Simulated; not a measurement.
# What r²SCAN and PBE0 cost for TiH2O2Br2

TiH2O2Br2 has 7 atoms, and is taken here with a charge of +1 and with spin multiplicity 2. A run at the PBE0/def2-TZVPD level (260 basis functions) took 1.9 min, on 2 threads of an Arm Neoverse V2.

Neighbour distances: Ti–Br 2.35 Å, Ti–O 1.74 to 1.75 Å, O–H 0.96 Å. Single point, computed with an electronic-structure code. Settings: def2-TZVPD (260 functions); unrestricted. PBE0 took 1.9 min on 2 threads of an Arm Neoverse V2. Result: energy −6148.42120 hartree.

Another geometry was used too. Neighbour distances: Ti–Br 2.36 Å, Ti–O 1.76 to 1.77 Å, O–H 0.96 Å. Single point with forces, computed with an electronic-structure code. Settings: 6-31G* (130 functions); restricted open-shell; no search from other starts. r²SCAN-D4 took 4.4 s on 8 threads of an Arm Neoverse V2. Result: energy −6148.51011 hartree.

The PBE0/def2-TZVPD run was launched with `dft run input.yaml --threads 2 --pin off --max-ram 6090MiB --events-out events.jsonl --progress --plain --runs-dir runs`.

Each time is the wall time of a single run on a host shared with other jobs, which makes it rough. The program was a development build of December 2026, and later builds may differ in speed. Unless noted, its times include a search for a lower state from other starts. Results belong to these settings; their convergence is not shown here.
